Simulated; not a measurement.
# The cost of calculations on FeP47

The system is a slab of composition FeP47. A run at the HSE06 level (48 atoms, 1×1×1 k mesh) needed 14 min, on 7 threads of an Arm Neoverse V2.

Starting cell: 48 atoms, edges of 13.141, 13.298 and 18.000 Å, angles of 90°. Relaxation of the atoms, run with an electronic-structure code. Further output: populations. Settings: plane waves to 420 eV with PAW; a 1×1×1 k mesh; spin-polarised. PBEsol took 6.0 min on 7 threads of an Arm Neoverse V2. Result: gap 0.37 eV, net moment 1.00 μB.

Cell: 48 atoms, edges of 13.141, 13.298 and 18.000 Å, angles of 90°. Its atoms' positions may differ from those above. Single point with forces, populations and analysis of states, run with an electronic-structure code. Settings: plane waves to 420 eV with PAW; a 1×1×1 k mesh; spin-polarised. HSE06 took 14 min on 7 threads of an Arm Neoverse V2. Result: largest force 0.847 eV/Å.

At one k point in this cell, the results of HSE06 may be off. The forces show that the atoms are well away from equilibrium.

Each time is the wall time of a single run on a host shared with other jobs, which makes it rough. The program was a development build of December 2026, and later builds may differ in speed. With spin, its times can include a search for a lower state. Gaps lie between the cell's highest filled and lowest empty level on the k mesh. The results hold for the settings shown, and need not be converged.
